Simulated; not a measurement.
# The cost of calculations on C3H2FNO

C3H2FNO (SMILES Fc1ccon1) has 8 atoms, and is taken here as neutral and with spin multiplicity 1. A run at the CCSD(T)/def2-SVP level (94 basis functions) needed 9.0 s, on 2 threads of an Intel Xeon at 2.7 GHz. Every run below took under ten seconds.

Neighbour distances include: C–F 1.32 Å, N–O 1.38 Å, C–O 1.34 Å, C–N 1.31 Å. Single points, computed with an electronic-structure code. Each one ran with 2 threads of an Intel Xeon at 2.7 GHz.

| Method | Basis | Energy (hartree) | Correlation energy (hartree) | Wall time | Notes |
| --- | --- | --- | --- | --- | --- |
| MP2 | def2-TZVPP (214 functions) | −344.71729 | −1.14158 | 6.9 s | 6 frozen orbitals |
| CCSD(T) | def2-SVP (94 functions) | −344.12745 | −0.96541 | 9.0 s | 6 frozen orbitals |

No ratio is drawn from the two times, since the runs differ in settings.

Another geometry was used too. Neighbour distances include: C–F 1.32 Å, N–O 1.34 Å, C–O 1.34 Å, C–N 1.30 Å. Single point, computed with an electronic-structure code. Settings: def2-SVP (94 functions); no search from other starts. r²SCAN-D4 took 1.8 s on 2 threads of an Intel Xeon at 2.7 GHz. Result: energy −344.83461 hartree.

The CCSD(T)/def2-SVP run was launched with `dft run input.yaml --threads 2 --pin off --max-ram 4350MiB --events-out events.jsonl --progress --plain --runs-dir runs`.

Times are wall-clock times, each measured once on a shared host, where other jobs can slow it. The times of the program are those of a development build of December 2026. Unless noted, its times include a search for a lower state from other starts. The results hold for the settings shown, and need not be converged.
